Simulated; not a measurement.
# What PBE and r²SCAN cost for YbPtIn2

The system is a crystal of composition YbPtIn2. A relaxation of cell and atoms at the r²SCAN level (8 atoms, 8×8×4 k mesh) needed 66 s, on 8 threads of an Intel Xeon 6975P-C (Granite Rapids). Every run below took under five minutes.

Starting cell: 8 atoms, space group Cmcm, edges of 5.619, 5.619 and 8.115 Å, angles of 90°, 90° and 133.7°, 23.16 Å³ per atom. Relaxations of cell and atoms, computed with an electronic-structure code. Settings: an 8×8×4 k mesh; no spin polarisation.
- PBE (plane waves to 420 eV with PAW; also fields on a grid): 66 s on 8 threads of an Arm Neoverse V2; relaxed volume 22.96 Å³/atom, no gap
- PBEsol (plane waves to 420 eV with PAW; also fields on a grid): 2.2 min on 8 threads of an Arm Neoverse N1; relaxed volume 21.75 Å³/atom, no gap
- r²SCAN (plane waves to 500 eV with PAW): 66 s on 8 threads of an Intel Xeon 6975P-C (Granite Rapids); relaxed volume 22.27 Å³/atom, no gap

No ratio to PBE is drawn for r²SCAN, since the runs differ in hardware and settings.

The r²SCAN run was launched with `dft run input.yaml --threads 8 --pin off --max-ram 14336MiB --backend cpu --events-out ev --progress --plain --runs-dir out`.

Each time is the wall time of a single run on a shared host, where other jobs can slow it. The times of the program are those of a development build of December 2026. Results belong to these settings; their convergence is not shown here.
